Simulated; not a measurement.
# SiH2Se: results and run times by method

SiH2Se has 4 atoms, and is taken here as neutral and with spin multiplicity 1. A run at the CCSD(T)/def2-TZVPP level (118 basis functions) finished in 5.5 s, on 2 threads of an Arm Neoverse V2.

Neighbour distances: Si–Se 2.19 Å, Se–H 1.51 Å. Single points, run with an electronic-structure code. Settings: def2-TZVPP (118 functions). Each run used 2 threads of an Arm Neoverse V2.

| Method | Energy (hartree) | Correlation energy (hartree) | HOMO–LUMO gap (eV) | Wall time | Notes |
| --- | --- | --- | --- | --- | --- |
| PBE-D4 | −2691.62557 | – | – | 1.1 s |  |
| r²SCAN-D4 | −2692.08613 | – | – | 2.4 s |  |
| B3LYP-D4 | −2692.18979 | – | – | 1.3 s |  |
| PBE0-D4 | −2691.72175 | – | 2.45 | 1.2 s |  |
| ωB97M-V | −2691.96303 | – | – | 4.9 s |  |
| CCSD(T) | −2690.24132 | −0.43566 | – | 5.5 s | 14 frozen orbitals |

At the same numerical settings on the same kind of machine, r²SCAN-D4 took about 2.3 times as long as PBE-D4, ωB97M-V about 4.7 times and CCSD(T) about 5.2 times.

The CCSD(T) run was launched with `dft run in.yaml --threads 2 --pin off --events-out ev --progress --plain --max-ram 4352MiB`.

Times are wall-clock times, each measured once on a shared host, where other jobs can slow it. The program was a development build of December 2026, and later builds may differ in speed. Unless noted, its times include a search for a lower state from other starts. Results belong to these settings; their convergence is not shown here.
